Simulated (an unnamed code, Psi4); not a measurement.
# What CCSD(T) cost for MnCl2

MnCl2 has 3 atoms, and is taken here as neutral and with spin multiplicity 6, which need not be its ground state. A run at the CCSD(T)/def2-TZVPD level (140 basis functions) needed 18 s in the unnamed code, on 2 threads of an Intel Xeon 6975P-C (Granite Rapids), building on an earlier run.

Neighbour distances: Mn–Cl 2.17 Å. Single points, computed with the unnamed code. Settings: unrestricted; no search from other starts; started from an earlier run. Hardware for each run: 2 threads of an Intel Xeon 6975P-C (Granite Rapids).

| Method | Basis | Energy (hartree) | Correlation energy (hartree) | Wall time | Notes |
| --- | --- | --- | --- | --- | --- |
| BLYP-D4 | def2-TZVP (119 functions) | −2071.61884 | – | 1.1 s |  |
| revPBE-D4 | def2-TZVP (119 functions) | −2071.30719 | – | 1.2 s |  |
| B97M-V | def2-TZVP (119 functions) | −2071.07516 | – | 3.7 s |  |
| r²SCAN-D4 | def2-TZVP (119 functions) | −2071.50294 | – | 2.8 s |  |
| HF | def2-TZVP (119 functions) | −2069.02703 | – | 0.90 s |  |
| B3LYP-D4 | def2-TZVP (119 functions) | −2071.63519 | – | 2.0 s |  |
| HSE06-D4 | def2-TZVP (119 functions) | −2071.04272 | – | 2.1 s |  |
| ωB97M-V | def2-TZVP (119 functions) | −2071.46066 | – | 5.5 s |  |
| B2PLYP | def2-TZVP (119 functions) | −2071.11598 | – | 2.3 s | 15 frozen orbitals |
| MP2 | def2-TZVP (119 functions) | −2069.75419 | −0.72715 | 1.1 s | 15 frozen orbitals |
| RPA@PBE | def2-TZVP (119 functions) | −2070.10513 | −1.17646 | 1.9 s | 15 frozen orbitals |
| CCSD(T) | def2-TZVPD (140 functions) | −2069.82121 | −0.79247 | 18 s | 15 frozen orbitals |

No ratio to BLYP-D4/def2-TZVP is drawn for the higher levels, because of different settings or a start from an earlier run.

Another geometry was used too. Neighbour distances: Mn–Cl 1.98 Å. Single points, run with Psi4 1.11. Settings: unrestricted.

| Method | Basis | Energy (hartree) | Correlation energy (hartree) | Dipole (D) | Notes |
| --- | --- | --- | --- | --- | --- |
| PBE | def2-TZVP (119 functions) | −2070.93387 | – | 0.03 |  |
| tau-HCTH | 6-31G** (77 functions) | −2072.06461 | – | 0.04 | density fitting; Cartesian functions |
| HSE06 | def2-TZVP (119 functions) | −2071.08498 | – | 0.04 |  |
| MP2 | def2-TZVP (119 functions) | −2069.71922 | −0.74582 | – | 15 frozen orbitals |

No ratio to PBE/def2-TZVP is drawn for tau-HCTH/6-31G**, HSE06/def2-TZVP or MP2/def2-TZVP, since the runs differ in hardware or settings.

The CCSD(T)/def2-TZVPD run was launched with `dft run in.yaml --threads 2 --pin off --events-out ev --progress --plain --max-ram 4352MiB`.

Times are wall-clock times, each measured once on a host shared with other jobs, which makes it rough. The unnamed code was a development build of December 2026, and later builds may differ in speed. The results hold for the settings shown, and need not be converged.
